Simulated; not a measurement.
# InP at 2 levels of theory: results, times and hardware

The system is a crystal of composition InP. A relaxation of cell and atoms at the r²SCAN level (6 atoms, 6×6×8 k mesh) took 1.8 min, on 1 thread of an Intel Xeon 6975P-C (Granite Rapids). Every run below took under five minutes.

Starting cell: 6 atoms, space group P6/mmm, edges of 6.000, 6.000 and 4.841 Å, angles of 90°, 90° and 120°, 25.16 Å³ per atom. Relaxations of cell and atoms, computed with an electronic-structure code. Settings: a 6×6×8 k mesh; no spin polarisation. Each one ran with 1 thread of an Intel Xeon 6975P-C (Granite Rapids).

| Method | Basis | Relaxed volume (Å³/atom) | Gap (eV) | Wall time |
| --- | --- | --- | --- | --- |
| PBE | PAW, 420 eV | 24.43 | none | 68 s |
| r²SCAN | PAW, 500 eV | 23.74 | none | 1.8 min |

No cost ratio is given, since the runs differ in settings.

The r²SCAN run was launched with `dft run input.yaml --threads 1 --pin off --max-ram 3072MiB --backend cpu --events-out ev --progress --plain --runs-dir out`.

Times are wall-clock times, each measured once on a host shared with other jobs, which makes it rough. The program was a development build of December 2026, and later builds may differ in speed. Results belong to these settings; their convergence is not shown here.
